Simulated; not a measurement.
# Timings for SrS2: PBE, CCSD(T) and more

SrS2 has 3 atoms, and is taken here with a charge of −1 and with spin multiplicity 2. A run at the CCSD(T)/def2-TZVPD level (125 basis functions) needed 6.0 s, on 4 threads of an Arm Neoverse V2, building on an earlier run.

Neighbour distances: Sr–S 2.58 Å, S–S 2.13 Å. Single points, computed with an electronic-structure code. Settings: def2-TZVPD (125 functions); unrestricted; core potential. Hardware for each run: 4 threads of an Arm Neoverse V2.
- PBE-D4 (no search from other starts; started from an earlier run): 1.6 s; energy −826.89544 hartree
- r²SCAN-D4 (no search from other starts; started from an earlier run): 3.6 s; energy −827.18892 hartree
- PBE0-D4: 2.0 s; energy −826.94866 hartree
- CCSD(T) (10 frozen orbitals; no search from other starts; started from an earlier run): 6.0 s; energy −826.10109 hartree, correlation energy −0.56601 hartree

No ratio to PBE-D4 is drawn for r²SCAN-D4, PBE0-D4 or CCSD(T), because of different settings or a start from an earlier run. The highest filled level lies above zero in at least one run, where the extra charge is then held only by the finite basis.

The CCSD(T) run was launched with `dft run in.yaml --threads 4 --pin off --events-out ev --progress --plain --max-ram 3916MiB`.

Times are wall-clock times, each measured once on a shared host, where other jobs can slow it. The times of the program are those of a development build of December 2026. Unless noted, its times include a search for a lower state from other starts. The results hold for the settings shown, and need not be converged.
